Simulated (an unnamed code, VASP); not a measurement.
TmS: results and run times by method

The system is a crystal of composition TmS. A run at the r²SCAN level (4 atoms, 6×6×6 k mesh) took 34 min in VASP, with 1 MPI rank on an Intel Xeon 6975P-C (Granite Rapids).

Starting cell: 2 atoms, space group Fm-3m, edges of 3.838 Å, angles of 60°, 19.98 Å³ per atom. Relaxation of cell and atoms, computed with the unnamed code. Settings: plane waves to 690 eV with PAW (another set); an 18×18×18 k mesh; no spin polarisation; PBE. Result: relaxed volume 19.93 Å³/atom, no gap.

Another cell: 4 atoms, space group Fm-3m, edges of 4.100, 4.100 and 8.200 Å, angles of 60°, 24.37 Å³ per atom. Single point with populations, run with VASP 6.6.1. Settings: plane waves to 520 eV with PAW (S, Tm); a 6×6×6 k mesh; spin-polarised. r²SCAN took 34 min with 1 MPI rank on an Intel Xeon 6975P-C (Granite Rapids). Result: no gap, pressure −7.4 GPa.

The r²SCAN run was launched with:
    mpirun -np 1 vasp_std > vasp.out

Each time is the wall time of a single run on a host shared with other jobs, which makes it rough. The unnamed code was a development build of December 2026. Some runs may not have reached the lowest state. The results hold for the settings shown, and need not be converged.
